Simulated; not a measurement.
# What PBE and r²SCAN cost for Si

The system is a periodic cell of composition Si. A run at the r²SCAN level (64 atoms, 1×1×1 shifted k mesh) needed 19 s, on one NVIDIA H100 GPU and 2 threads of an AMD EPYC 7R13 (Zen 3).

Cell: 64 atoms, space group P1, edges of 10.866 Å, angles of 90°, 20.04 Å³ per atom. Single points with forces, populations, fields on a grid and analysis of states, computed with an electronic-structure code. Settings: a 1×1×1 shifted k mesh; no spin polarisation; symmetry off. Hardware for each run: one NVIDIA H100 GPU and 2 threads of an AMD EPYC 7R13 (Zen 3).

| Method | Basis | Gap (eV) | Largest force (eV/Å) | Wall time |
| --- | --- | --- | --- | --- |
| PBE | PAW, 420 eV | 0.81 | 4.916 | 14 s |
| r²SCAN | PAW, 500 eV | 1.01 | 5.060 | 19 s |

No cost ratio is given, since the runs differ in settings. The forces show that the atoms are well away from equilibrium.

The r²SCAN run was launched with `dft run in.yaml --threads 2 --pin off --max-ram 30400MiB --runs-dir r --events-out ev --progress --plain --backend cuda --devices 0, --max-vram 18GiB`.

Each time is the wall time of a single run on a host shared with other jobs, which makes it rough. Other jobs may have used the GPU too. The program was a development build of December 2026, and later builds may differ in speed. Gaps are read on the k mesh, which can miss the band edges. Results belong to these settings; their convergence is not shown here.
